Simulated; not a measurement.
# C2H3LiO at 3 levels of theory: results, times and hardware

C2H3LiO (SMILES C[C+]1[Li-][O]1) has 7 atoms, and is taken here as neutral and with spin multiplicity 1. A run at the CCSD(T)/def2-TZVPP level (154 basis functions) needed 16 s, on 2 threads of an Arm Neoverse V2.

Neighbour distances include: C–O 1.26 Å, C–C 1.50 Å, Li–O 1.79 Å, Li–C 1.88 Å. Single points, computed with an electronic-structure code. Each run used 2 threads of an Arm Neoverse V2.

| Method | Basis | Energy (hartree) | Correlation energy (hartree) | HOMO–LUMO gap (eV) | Dipole (D) | Wall time | Notes |
| --- | --- | --- | --- | --- | --- | --- | --- |
| PBE0 | def2-TZVPD (158 functions) | −160.60927 | – | 3.99 | 3.83 | 1.9 s | also forces |
| CCSD(T) | def2-TZVPP (154 functions) | −160.48860 | −0.64875 | – | – | 16 s | 3 frozen orbitals |

No cost ratio is given, since the runs differ in settings.

Another geometry was used too. Neighbour distances include: C–O 1.27 Å, C–C 1.52 Å, Li–O 1.79 Å, Li–C 1.85 Å. Single point, computed with an electronic-structure code. Settings: def2-SVP (66 functions); no search from other starts. r²SCAN-D4 took 0.83 s on 2 threads of an Arm Neoverse V2. Result: energy −160.52861 hartree.

The CCSD(T)/def2-TZVPP run was launched with `dft run input.yaml --threads 2 --pin off --max-ram 4350MiB --events-out events.jsonl --progress --plain --runs-dir runs`.

Each time is the wall time of a single run on a host shared with other jobs, which makes it rough. The program was a development build of December 2026, and later builds may differ in speed. Unless noted, its times include a search for a lower state from other starts. The results hold for the settings shown, and need not be converged.
